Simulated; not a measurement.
# C2H3AlF3N: results and run times by method

C2H3AlF3N (SMILES CC#[N+][Al-]([F])([F])[F]) has 10 atoms, and is taken here as neutral and with spin multiplicity 1. A run at the CCSD(T)/def2-TZVPP level (270 basis functions) finished in 5.5 min, on 4 threads of an Arm Neoverse V2. Every run below took under ten minutes.

Neighbour distances include: Al–F 1.65 Å, Al–N 1.98 Å, C–N 1.14 Å, C–C 1.44 Å. Single points, run with an electronic-structure code.

| Method | Basis | Energy (hartree) | Correlation energy (hartree) | HOMO–LUMO gap (eV) | Dipole (D) | Wall time | Hardware | Notes |
| --- | --- | --- | --- | --- | --- | --- | --- | --- |
| LDA | def2-TZVPP (270 functions) | −671.06616 | – | 5.57 | – | 1.2 s | 4 threads, Arm Neoverse V2 |  |
| revPBE-D4 | def2-TZVPP (270 functions) | −675.00241 | – | 5.54 | – | 1.9 s | 4 threads, Arm Neoverse V2 |  |
| B97M-V | def2-TZVPP (270 functions) | −675.01585 | – | 6.49 | – | 10 s | 4 threads, Arm Neoverse V2 |  |
| r²SCAN-D4 | def2-TZVPP (270 functions) | −674.96806 | – | 6.26 | 9.84 | 4.7 s | 4 threads, Arm Neoverse V2 | also forces |
| BHLYP-D4 | def2-TZVPP (270 functions) | −675.02003 | – | 11.91 | – | 3.2 s | 4 threads, Arm Neoverse V2 |  |
| HSE06-D4 | def2-TZVPP (270 functions) | −674.60510 | – | 7.87 | – | 3.4 s | 4 threads, Arm Neoverse V2 |  |
| PBE0-D4 | def2-TZVPP (270 functions) | −674.63078 | – | 8.68 | – | 3.1 s | 4 threads, Arm Neoverse V2 |  |
| PBE-QIDH | def2-TZVPP (270 functions) | −674.49248 | – | – | – | 6.0 s | 4 threads, Arm Neoverse V2 | 11 frozen orbitals |
| MP2 | def2-QZVPP (502 functions) | −674.12624 | −1.45142 | – | – | 22 s | 4 threads, Arm Neoverse V2 | 11 frozen orbitals |
| RPA@PBE | def2-TZVPP (270 functions) | −674.59978 | −2.03367 | – | – | 5.5 s | 4 threads, Arm Neoverse V2 | 11 frozen orbitals |
| CCSD(T) | cc-pV(T+d)Z (261 functions) | −674.02876 | −1.40413 | – | – | 17 s | 1 × NVIDIA H100 + 2 threads, AMD EPYC 7R13 (Zen 3) | 11 frozen orbitals |
| CCSD(T) | def2-TZVPP (270 functions) | −674.04341 | −1.39751 | – | – | 5.5 min | 4 threads, Arm Neoverse V2 | 11 frozen orbitals |

On like hardware and at like settings, PBE-QIDH/def2-TZVPP took about 5.0 times as long as LDA/def2-TZVPP, RPA@PBE/def2-TZVPP about 4.6 times and CCSD(T)/def2-TZVPP about 270 times. No ratio to LDA/def2-TZVPP is drawn for r²SCAN-D4/def2-TZVPP, MP2/def2-QZVPP or CCSD(T)/cc-pV(T+d)Z, since the runs differ in hardware or settings.

The CCSD(T)/def2-TZVPP run was launched with `dft run in.yaml --threads 4 --pin off --events-out ev --progress --plain --max-ram 10444MiB`.

Times are wall-clock times, each measured once on a shared host, where other jobs can slow it. Other jobs may have used the GPU too. The times of the program are those of a development build of December 2026. Unless noted, its times include a search for a lower state from other starts. The results hold for the settings shown, and need not be converged.
